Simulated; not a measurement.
# Timings for C2H6AlFS: PBE, CCSD(T) and more

C2H6AlFS has 11 atoms, and is taken here as neutral and with spin multiplicity 1. A run at the CCSD(T)/def2-TZVPP level (261 basis functions) needed 2.5 min, on 4 threads of an Arm Neoverse V1. Every run below took under five minutes.

Neighbour distances include: C–S 1.79 to 1.80 Å, Al–F 1.65 Å, Al–C 1.95 Å, Al–H 1.57 Å. Single points, run with an electronic-structure code. Each run used 4 threads of an Arm Neoverse V1.

| Method | Basis | Energy (hartree) | Correlation energy (hartree) | HOMO–LUMO gap (eV) | Dipole (D) | Wall time | Notes |
| --- | --- | --- | --- | --- | --- | --- | --- |
| PBE-D4 | def2-TZVPP (261 functions) | −819.94466 | – | 3.49 | 1.98 | 2.7 s | also forces |
| r²SCAN-D4 | def2-TZVPP (261 functions) | −820.31249 | – | 4.06 | 2.02 | 5.0 s | also forces |
| PBE0-D4 | def2-TZVPP (261 functions) | −820.01397 | – | 5.49 | – | 3.2 s |  |
| ωB97M-V | def2-TZVPP (261 functions) | −820.34656 | – | 9.27 | 1.96 | 12 s | also forces |
| ωB97X-V | def2-TZVPP (261 functions) | −820.30051 | – | 9.75 | – | 8.5 s |  |
| B2PLYP | def2-TZVPP (261 functions) | −820.08489 | – | – | – | 6.0 s | 13 frozen orbitals |
| MP2 | def2-QZVPP (491 functions) | −819.23915 | −0.92547 | – | – | 22 s | 13 frozen orbitals |
| CCSD(T) | def2-TZVPP (261 functions) | −819.22216 | −0.93611 | – | – | 2.5 min | 13 frozen orbitals |

At the same numerical settings on the same kind of machine, r²SCAN-D4/def2-TZVPP took about 1.9 times as long as PBE-D4/def2-TZVPP, and ωB97M-V/def2-TZVPP about 4.3 times. No ratio to PBE-D4/def2-TZVPP is drawn for the other higher levels, since the runs differ in settings.

The CCSD(T)/def2-TZVPP run was launched with `dft run in.yaml --threads 4 --pin off --events-out ev --progress --plain --max-ram 10444MiB`.

Times are wall-clock times, each measured once on a shared host, where other jobs can slow it. The program was a development build of December 2026, and later builds may differ in speed. Unless noted, its times include a search for a lower state from other starts. Results belong to these settings; their convergence is not shown here.
